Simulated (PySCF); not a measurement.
# C6H11Cl at 2 levels of theory: results, times and hardware

C6H11Cl (SMILES CC1CC(C)C1Cl) has 18 atoms, and is taken here as neutral and with spin multiplicity 1. An NMR calculation at the B3LYP/pcSseg-1 level (181 basis functions) took 68 s in PySCF, on 1 thread of an Intel Xeon at 2.5 GHz. Every run below took under five minutes.

Neighbour distances: C–Cl 1.78 Å, C–C 1.51 to 1.54 Å, C–H 1.10 Å. NMR calculations, computed with PySCF 2.14.0 (with in-house routines). Settings: pcSseg-1 (181 functions); density fitting. Hardware for each run: 1 thread of an Intel Xeon at 2.5 GHz.

| Method | Mean C shielding (ppm) | Mean H shielding (ppm) | HOMO–LUMO gap (eV) | Wall time | Notes |
| --- | --- | --- | --- | --- | --- |
| B3LYP | 140.3 | 29.95 | 8.38 | 68 s |  |
| ωB97X-D | 147.8 | 29.90 | 12.74 | 78 s | continuum solvent, chloroform |

No ratio is drawn from the two times, since the runs differ in settings.

Times are wall-clock times, each measured once on a shared host, where other jobs can slow it. The results hold for the settings shown, and need not be converged.
